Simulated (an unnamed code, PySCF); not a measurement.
How long does CCSD(T) take for C5H7OP?

C5H7OP (SMILES Cc1cpc(C)o1) has 14 atoms, and is taken here as neutral and with spin multiplicity 1. A run at the CCSD(T)/def2-SVP level (137 basis functions) finished in 23 s in the unnamed code, on 4 threads of an Arm Neoverse V1.

Neighbour distances: C–P 1.73 to 1.79 Å, C–O 1.36 to 1.37 Å, C–C 1.37 to 1.49 Å, C–H 1.10 to 1.11 Å. Single points, computed with the unnamed code. Each run used 4 threads of an Arm Neoverse V1.

Method   Basis                       Energy (hartree)  Correlation energy (hartree)  Wall time  Notes
MP2      def2-TZVPP (326 functions)  −610.30551        −1.20510                      8.7 s      11 frozen orbitals
CCSD(T)  def2-SVP (137 functions)    −609.75310        −1.07306                      23 s       11 frozen orbitals

No ratio is drawn from the two times, since the runs differ in settings.

Another geometry was used too. Neighbour distances: C–P 1.72 to 1.77 Å, C–O 1.34 Å, C–C 1.36 to 1.49 Å, C–H 1.07 to 1.09 Å. NMR calculation with field gradients, run with PySCF 2.14.0 (with in-house routines). Settings: pcSseg-1 (161 functions); density fitting; PBE0. Result: mean C shielding 79.9 ppm, mean H shielding 28.41 ppm, HOMO–LUMO gap 5.68 eV.

Neighbour distances: C–P 1.72 to 1.77 Å, C–O 1.34 Å, C–C 1.36 to 1.49 Å, C–H 1.07 to 1.09 Å. Single point, computed with the unnamed code. Settings: def2-SVP (137 functions); no search from other starts. r²SCAN-D4 took 1.9 s on 4 threads of an Arm Neoverse V1. Result: energy −610.82492 hartree.

The CCSD(T)/def2-SVP run was launched with:
    dft run input.yaml --threads 4 --pin off --max-ram 7830MiB --events-out events.jsonl --progress --plain --runs-dir runs

Each time is the wall time of a single run on a host shared with other jobs, which makes it rough. The unnamed code was a development build of December 2026, and later builds may differ in speed. Unless noted, its times include a search for a lower state from other starts. The results hold for the settings shown, and need not be converged.
